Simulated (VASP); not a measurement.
# What PBE and r²SCAN cost for UCo3B2

The system is a crystal of composition UCo3B2. A run at the r²SCAN level (6 atoms, 6×6×8 k mesh) finished in 30 min in VASP, with 1 MPI rank on an AMD EPYC 7R13 (Zen 3).

Cell: 6 atoms, space group P6/mmm, edges of 4.984, 4.984 and 2.998 Å, angles of 90°, 90° and 120°, 10.75 Å³ per atom. Single point with forces, stress and populations, run with VASP 6.6.1. Settings: plane waves to 600 eV with PAW (B, Co, U); a 6×6×8 k mesh; spin-polarised. PBE took 29 min with 1 MPI rank on an AMD EPYC 7R13 (Zen 3). Result: no gap, pressure −1.8 GPa.

A busy host probably lengthened the run of PBE.

Another cell: 6 atoms, space group P6/mmm, edges of 5.014, 5.014 and 3.108 Å, angles of 90°, 90° and 60°, 11.28 Å³ per atom. Single point with forces, stress and fields on a grid, computed with VASP 6.6.1. Settings: plane waves to 800 eV with PAW (B, Co, U); a 6×6×8 k mesh; no spin polarisation. r²SCAN took 30 min with 1 MPI rank on an AMD EPYC 7R13 (Zen 3). Result: no gap, pressure −16.2 GPa.

The time of r²SCAN includes a first step with PBE, which took 13 min.

Each step of the r²SCAN run was launched with `mpirun -np 1 vasp_std > vasp.out`.

Times are wall-clock times, each measured once on a host shared with other jobs, which makes it rough. Some runs may not have reached the lowest state. The results hold for the settings shown, and need not be converged.
